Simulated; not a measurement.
Timings for SiAsH4: BLYP, B3LYP and more

SiAsH4 (SMILES [SiH2-][AsH2]) has 6 atoms, and is taken here with a charge of −1 and with spin multiplicity 1. A geometry optimisation at the B3LYP-D4/def2-SVPD level (94 basis functions) needed 12 s, on 2 threads of an Arm Neoverse V1.

Neighbour distances at the start: Si–As 2.31 Å, As–H 1.53 Å, Si–H 1.54 Å. Geometry optimisations, run with an electronic-structure code.

Method        Basis                      Energy (hartree)  Wall time  Hardware
BLYP-D4       def2-TZVP (109 functions)  −2527.83435       7.1 s      2 threads, Intel Xeon 6975P-C (Granite Rapids)
B3LYP-D4      def2-SVPD (94 functions)   −2527.49056       12 s       2 threads, Arm Neoverse V1
CAM-B3LYP-D4  def2-SVP (70 functions)    −2527.52780       7.6 s      2 threads, Arm Neoverse V1

No ratio to BLYP-D4/def2-TZVP is drawn for B3LYP-D4/def2-SVPD or CAM-B3LYP-D4/def2-SVP, since the runs differ in hardware and settings.

The B3LYP-D4/def2-SVPD run was launched with:
    dft run input.yaml --threads 2 --pin off --max-ram 3072MiB --backend cpu --events-out ev --progress --plain --runs-dir out

Times are wall-clock times, each measured once on a host shared with other jobs, which makes it rough. The program was a development build of December 2026, and later builds may differ in speed. Unless noted, its times include a search for a lower state from other starts. The results hold for the settings shown, and need not be converged.
